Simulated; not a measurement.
# The cost of calculations on C4H8FN

C4H8FN (SMILES CC(N)=CCF) has 14 atoms, and is taken here as neutral and with spin multiplicity 1. A run at the CCSD(T)/def2-SVP level (124 basis functions) finished in 29 s, on 2 threads of an Arm Neoverse V1. Every run below took under a minute.

Neighbour distances include: C–F 1.40 Å, C–N 1.38 Å, C–C 1.35 to 1.51 Å, N–H 1.01 Å. Single points, run with an electronic-structure code. Each one ran with 2 threads of an Arm Neoverse V1.
- MP2 (def2-TZVPP, 298 functions; 6 frozen orbitals): 10 s; energy −311.25124 hartree, correlation energy −1.13258 hartree
- CCSD(T) (def2-SVP, 124 functions; 6 frozen orbitals): 29 s; energy −310.74538 hartree, correlation energy −0.98789 hartree

No cost ratio is given, since the runs differ in settings.

Another geometry was used too. Neighbour distances include: C–F 1.39 Å, C–N 1.38 Å, C–C 1.34 to 1.50 Å, N–H 1.01 Å. Single point, run with an electronic-structure code. Settings: def2-SVP (124 functions); no search from other starts. r²SCAN-D4 took 2.2 s on 2 threads of an Arm Neoverse V1. Result: energy −311.40696 hartree, HOMO–LUMO gap 4.99 eV.

The CCSD(T)/def2-SVP run was launched with `dft run input.yaml --threads 2 --pin off --max-ram 5220MiB --events-out events.jsonl --progress --plain --runs-dir runs`.

Each time is the wall time of a single run on a host shared with other jobs, which makes it rough. The program was a development build of December 2026, and later builds may differ in speed. Unless noted, its times include a search for a lower state from other starts. Results belong to these settings; their convergence is not shown here.
